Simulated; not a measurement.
# Timings for C9H24SiSn: PBE, MP2 and more

C9H24SiSn has 35 atoms, and is taken here as neutral and with spin multiplicity 1. A run at the MP2/def2-SVP level (290 basis functions) took 12 s, on 4 threads of an AMD EPYC 7B13 (Zen 3), building on an earlier run.

Neighbour distances include: Sn–Si 2.60 Å, Sn–C 2.20 Å, Si–C 1.90 Å, C–C 1.53 Å. Single points, run with an electronic-structure code. Settings: no search from other starts. Each run used 4 threads of an AMD EPYC 7B13 (Zen 3).
- PBE-D4 (def2-SVP, 290 functions; core potential; started from an earlier run): 4.9 s; energy −860.22576 hartree, HOMO–LUMO gap 5.43 eV
- r²SCAN-D4 (def2-TZVP, 510 functions; core potential; started from an earlier run): 18 s; energy −861.20777 hartree, HOMO–LUMO gap 5.66 eV
- HF (STO-3G, 105 functions): 1.5 s; energy −6599.67675 hartree, HOMO–LUMO gap 16.97 eV
- PBE0-D4 (def2-SVP, 290 functions; core potential; started from an earlier run): 10 s; energy −860.34893 hartree, HOMO–LUMO gap 7.26 eV
- MP2 (def2-SVP, 290 functions; 18 frozen orbitals; core potential; started from an earlier run): 12 s; energy −858.26805 hartree, correlation energy −1.53617 hartree

No ratio to PBE-D4/def2-SVP is drawn for r²SCAN-D4/def2-TZVP, PBE0-D4/def2-SVP or MP2/def2-SVP, because of different settings or a start from an earlier run.

The MP2/def2-SVP run was launched with `dft run in.yaml --threads 4 --pin off --events-out ev --progress --plain --max-ram 6963MiB`.

Each time is the wall time of a single run on a shared host, where other jobs can slow it. The times of the program are those of a development build of December 2026. The results hold for the settings shown, and need not be converged.
